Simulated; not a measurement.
# Timings for HgSe: PBEsol and r²SCAN

The system is a periodic cell of composition HgSe. A run at the r²SCAN level (64 atoms, 1×1×1 k mesh) finished in 5.5 s, on one NVIDIA H100 GPU and 11 threads of an AMD EPYC 7R13 (Zen 3). Every run below took under ten seconds.

Cell: 64 atoms, edges of 12.265 Å, angles of 90°, 28.83 Å³ per atom. Single point with forces, populations and analysis of states, computed with an electronic-structure code. Settings: plane waves to 500 eV with PAW; a 1×1×1 k mesh; no spin polarisation. r²SCAN took 5.5 s on one NVIDIA H100 GPU and 11 threads of an AMD EPYC 7R13 (Zen 3). Result: no gap, largest force 0.053 eV/Å.

Starting cell: 64 atoms, space group F-43m, edges of 12.268 Å, angles of 90°, 28.85 Å³ per atom. Relaxation of the atoms and part of the cell, computed with an electronic-structure code. Further output: populations and fields on a grid. Settings: plane waves to 420 eV with PAW; a 1×1×1 shifted k mesh; no spin polarisation; symmetry off. PBEsol took 6.3 s on one NVIDIA H100 GPU and 11 threads of an AMD EPYC 7R13 (Zen 3). Result: relaxed volume 28.83 Å³/atom, gap 0.70 eV.

The r²SCAN run was launched with `dft run in.yaml --threads 11 --pin off --max-ram 112100MiB --runs-dir r --events-out ev --progress --plain --backend cuda --devices 0, --max-vram 75GiB`.

Times are wall-clock times, each measured once on a shared host, where other jobs can slow it. Other jobs may have used the GPU too. The times of the program are those of a development build of December 2026. Gaps are read on the k mesh, which can miss the band edges. The 1×1×1 mesh is coarse, and a denser one would cost more. The results hold for the settings shown, and need not be converged.
